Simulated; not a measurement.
# How long does CCSD(T) take for C4H7NO3Si?

C4H7NO3Si (SMILES C=NC1COC(=O)O[SiH2]1) has 16 atoms, and is taken here as neutral and with spin multiplicity 1. A run at the CCSD(T)/def2-SVP level (165 basis functions) needed 88 s, on 4 threads of an Arm Neoverse V1. Every run below took under five minutes.

Neighbour distances include: Si–O 1.71 Å, Si–C 1.91 Å, C–O 1.20 to 1.43 Å, C–N 1.28 to 1.44 Å. Single points, computed with an electronic-structure code. Each one ran with 4 threads of an Arm Neoverse V1.

| Method | Basis | Energy (hartree) | Correlation energy (hartree) | Wall time | Notes |
| --- | --- | --- | --- | --- | --- |
| MP2 | def2-TZVPP (388 functions) | −725.37547 | −1.64924 | 17 s | 13 frozen orbitals |
| CCSD(T) | def2-SVP (165 functions) | −724.53624 | −1.42711 | 88 s | 13 frozen orbitals |

No ratio is drawn from the two times, since the runs differ in settings.

Another geometry was used too. Neighbour distances include: Si–O 1.65 Å, Si–C 1.93 Å, C–O 1.19 to 1.43 Å, C–N 1.25 to 1.42 Å. Single point, computed with an electronic-structure code. Settings: def2-SVP (165 functions); no search from other starts. r²SCAN-D4 took 3.3 s on 4 threads of an Arm Neoverse V1. Result: energy −725.89038 hartree.

The CCSD(T)/def2-SVP run was launched with `dft run input.yaml --threads 4 --pin off --max-ram 7830MiB --events-out events.jsonl --progress --plain --runs-dir runs`.

Each time is the wall time of a single run on a shared host, where other jobs can slow it. The times of the program are those of a development build of December 2026. Unless noted, its times include a search for a lower state from other starts. The results hold for the settings shown, and need not be converged.
